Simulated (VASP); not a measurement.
# CuAl: results and run times by method

The system is a crystal of composition CuAl. A run at the r²SCAN level (2 atoms, 24×24×14 k mesh) took 5.5 min in VASP, with 1 MPI rank on an Intel Xeon Platinum 8488C (Sapphire Rapids).

Cell: 2 atoms, space group P-6m2, edges of 2.792, 2.792 and 4.071 Å, angles of 90°, 90° and 120°, 13.74 Å³ per atom. Single points with forces and stress, run with VASP 6.6.1. Settings: a 24×24×14 k mesh; no spin polarisation.
- PBE (plane waves to 600 eV with PAW (Al, Cu)): 2.5 min with 1 MPI rank on an AMD EPYC (Zen 5); no gap, pressure 0.3 GPa
- revPBE (plane waves to 600 eV with PAW (Al, Cu); also fields on a grid): 2.5 min with 1 MPI rank on an AMD EPYC (Zen 5); no gap, pressure 2.3 GPa
- r²SCAN (plane waves to 520 eV with PAW (Al, Cu)): 5.5 min with 1 MPI rank on an Intel Xeon Platinum 8488C (Sapphire Rapids); no gap, pressure −3.9 GPa

No ratio to PBE is drawn for r²SCAN, since the runs differ in hardware and settings. The time of r²SCAN includes a first step with PBE, which took 71 s.

Each step of the r²SCAN run was launched with `mpirun -np 1 vasp_std > vasp.out`.

Times are wall-clock times, each measured once on a host shared with other jobs, which makes it rough. Results belong to these settings; their convergence is not shown here.
